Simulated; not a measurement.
The cost of calculations on C8H4Hf

C8H4Hf has 13 atoms, and is taken here with a charge of +1 and with spin multiplicity 2. A run at the CCSD(T)/def2-TZVPP level (360 basis functions) took 4.5 min, on one NVIDIA H100 GPU and 2 threads of an AMD EPYC 7R13 (Zen 3).

Neighbour distances: Hf–C 2.17 Å, C–C 1.22 Å, C–H 1.07 Å. Single points, computed with an electronic-structure code. Settings: unrestricted; core potential. Each run used one NVIDIA H100 GPU and 2 threads of an AMD EPYC 7R13 (Zen 3).

Method     Basis                       Energy (hartree)  Correlation energy (hartree)  Wall time  Notes
PBE-D4     def2-TZVPP (360 functions)  −354.45463        –                             36 s
r²SCAN-D4  def2-TZVPP (360 functions)  −354.66236        –                             45 s
B3LYP-D4   def2-TZVPP (360 functions)  −354.86475        –                             37 s
PBE0-D4    def2-TZVPP (360 functions)  −354.41091        –                             28 s
ωB97M-V    def2-TZVPP (360 functions)  −354.60318        –                             52 s
B2PLYP     def2-TZVPP (360 functions)  −354.44779        –                             47 s       8 frozen orbitals
MP2        def2-QZVPP (657 functions)  −353.91024        −1.54775                      2.7 min    8 frozen orbitals
CCSD(T)    def2-TZVPP (360 functions)  −353.89734        −1.54737                      4.5 min    8 frozen orbitals

No ratio to PBE-D4/def2-TZVPP is drawn for the higher levels, because of different settings or searches for a lower state.

The CCSD(T)/def2-TZVPP run was launched with:
    dft run in.yaml --threads 2 --pin off --events-out ev --progress --plain --max-ram 32768MiB --backend cuda --devices 0, --max-vram 18GiB

Each time is the wall time of a single run on a host shared with other jobs, which makes it rough. Other jobs may have used the GPU too. The program was a development build of December 2026, and later builds may differ in speed. Unless noted, its times include a search for a lower state from other starts. The results hold for the settings shown, and need not be converged.
